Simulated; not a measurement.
# BHOBr at 6 levels of theory: results, times and hardware

BHOBr has 4 atoms, and is taken here with a charge of +1 and with spin multiplicity 1. A run at the CCSD(T)/def2-TZVPP level (124 basis functions) finished in 9.0 s, on 2 threads of an Arm Neoverse N1. Every run below took under ten seconds.

Neighbour distances: B–Br 1.92 Å, B–O 1.19 Å, Br–H 1.45 Å. Single points, run with an electronic-structure code. Settings: def2-TZVPP (124 functions). Hardware for each run: 2 threads of an Arm Neoverse N1.

| Method | Energy (hartree) | Correlation energy (hartree) | HOMO–LUMO gap (eV) | Wall time | Notes |
| --- | --- | --- | --- | --- | --- |
| PBE-D4 | −2674.04305 | – | – | 1.6 s |  |
| r²SCAN-D4 | −2674.47038 | – | – | 3.7 s |  |
| B3LYP-D4 | −2674.57426 | – | – | 2.1 s |  |
| PBE0-D4 | −2674.12534 | – | 7.68 | 2.1 s |  |
| ωB97M-V | −2674.36576 | – | – | 7.0 s |  |
| CCSD(T) | −2672.89974 | −0.63383 | – | 9.0 s | 11 frozen orbitals |

At the same numerical settings on the same kind of machine, r²SCAN-D4 took about 2.4 times as long as PBE-D4, ωB97M-V about 4.5 times and CCSD(T) about 5.8 times.

The CCSD(T) run was launched with `dft run in.yaml --threads 2 --pin off --events-out ev --progress --plain --max-ram 4352MiB`.

Each time is the wall time of a single run on a shared host, where other jobs can slow it. The times of the program are those of a development build of December 2026. Unless noted, its times include a search for a lower state from other starts. The results hold for the settings shown, and need not be converged.
